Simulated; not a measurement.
# What HF and r²SCAN cost for Ge2NH4Cl

Ge2NH4Cl (SMILES [NH2][Ge]([Cl])=[GeH2]) has 8 atoms, and is taken here as neutral and with spin multiplicity 1. A run at the r²SCAN-D4/def2-SVP level (116 basis functions) finished in 2.4 s, on 2 threads of an Arm Neoverse V2.

Neighbour distances include: Ge–Ge 2.59 Å, Ge–Cl 2.15 Å, Ge–N 1.82 Å, Ge–H 1.61 Å. Single points, run with an electronic-structure code. Each run used 2 threads of an Arm Neoverse V2.
- r²SCAN-D4 (def2-SVP, 116 functions; no search from other starts): 2.4 s; energy −4670.61976 hartree, HOMO–LUMO gap 3.32 eV
- HF (STO-3G, 54 functions): 0.34 s; energy −4614.14927 hartree

No cost ratio is given, since the runs differ in settings.

The r²SCAN-D4/def2-SVP run was launched with `dft run input.yaml --threads 2 --pin off --max-ram 4350MiB --events-out events.jsonl --progress --plain --runs-dir runs`.

Times are wall-clock times, each measured once on a host shared with other jobs, which makes it rough. The program was a development build of December 2026, and later builds may differ in speed. Unless noted, its times include a search for a lower state from other starts. Results belong to these settings; their convergence is not shown here.
